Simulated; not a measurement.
# What r²SCAN and CCSD(T) cost for C4H4F2O

C4H4F2O (SMILES CC(=O)C=C(F)F) has 11 atoms, and is taken here as neutral and with spin multiplicity 1. A run at the CCSD(T)/def2-SVP level (118 basis functions) took 30 s, on 2 threads of an Arm Neoverse V1.

Neighbour distances: C–F 1.30 to 1.31 Å, C–O 1.21 Å, C–C 1.33 to 1.51 Å, C–H 1.09 to 1.10 Å. Single points, run with an electronic-structure code. Each run used 2 threads of an Arm Neoverse V1.
- MP2 (def2-TZVPP, 273 functions; 7 frozen orbitals): 9.9 s; energy −429.04886 hartree, correlation energy −1.35701 hartree
- CCSD(T) (def2-SVP, 118 functions; 7 frozen orbitals): 30 s; energy −428.31586 hartree, correlation energy −1.13970 hartree

No cost ratio is given, since the runs differ in settings.

Another geometry was used too. Neighbour distances: C–F 1.32 Å, C–O 1.21 Å, C–C 1.32 to 1.50 Å, C–H 1.08 to 1.09 Å. Single point, run with an electronic-structure code. Settings: def2-SVP (118 functions); no search from other starts. r²SCAN-D4 took 2.5 s on 2 threads of an Arm Neoverse V1. Result: energy −429.17801 hartree.

The CCSD(T)/def2-SVP run was launched with `dft run input.yaml --threads 2 --pin off --max-ram 4350MiB --events-out events.jsonl --progress --plain --runs-dir runs`.

Each time is the wall time of a single run on a host shared with other jobs, which makes it rough. The program was a development build of December 2026, and later builds may differ in speed. Unless noted, its times include a search for a lower state from other starts. Results belong to these settings; their convergence is not shown here.
